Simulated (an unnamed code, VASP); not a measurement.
The cost of calculations on GdLaO2Br2

The system is a periodic cell of composition GdLaO2Br2. A relaxation of the atoms at the r²SCAN level (24 atoms, 2×2×2 shifted k mesh) took 91 s in the unnamed code, on 8 threads of an Intel Xeon 6975P-C (Granite Rapids).

Starting cell: 24 atoms, space group P1, edges of 7.990, 7.990 and 8.279 Å, angles of 90°, 22.02 Å³ per atom. Relaxation of the atoms, run with the unnamed code. Further output: populations. Settings: plane waves to 500 eV with PAW; a 2×2×2 shifted k mesh; spin-polarised. r²SCAN took 91 s on 8 threads of an Intel Xeon 6975P-C (Granite Rapids). Result: gap 4.33 eV, net moment 28.00 μB.

Another cell: 24 atoms, space group P4mm, edges of 7.976, 7.976 and 9.548 Å, angles of 114.7°, 114.7° and 90°, 20.42 Å³ per atom. Single point with forces, stress and populations, computed with VASP 6.6.1. Settings: plane waves to 600 eV with PAW (Br, Gd, La, O); a 2×2×2 k mesh; spin-polarised; PBEsol+U (U = 7 eV on Gd). Result: gap 3.81 eV, pressure 0.0 GPa, largest force 0.036 eV/Å, net moment 28.00 μB.

A busy host probably lengthened the run of PBEsol+U.

The r²SCAN run was launched with:
    dft run input.yaml --threads 8 --pin off --max-ram 14336MiB --backend cpu --events-out ev --progress --plain --runs-dir out

Times are wall-clock times, each measured once on a host shared with other jobs, which makes it rough. The unnamed code was a development build of December 2026, and later builds may differ in speed. Gaps are read on the k mesh, which can miss the band edges. Some runs may not have reached the lowest state. Results belong to these settings; their convergence is not shown here.
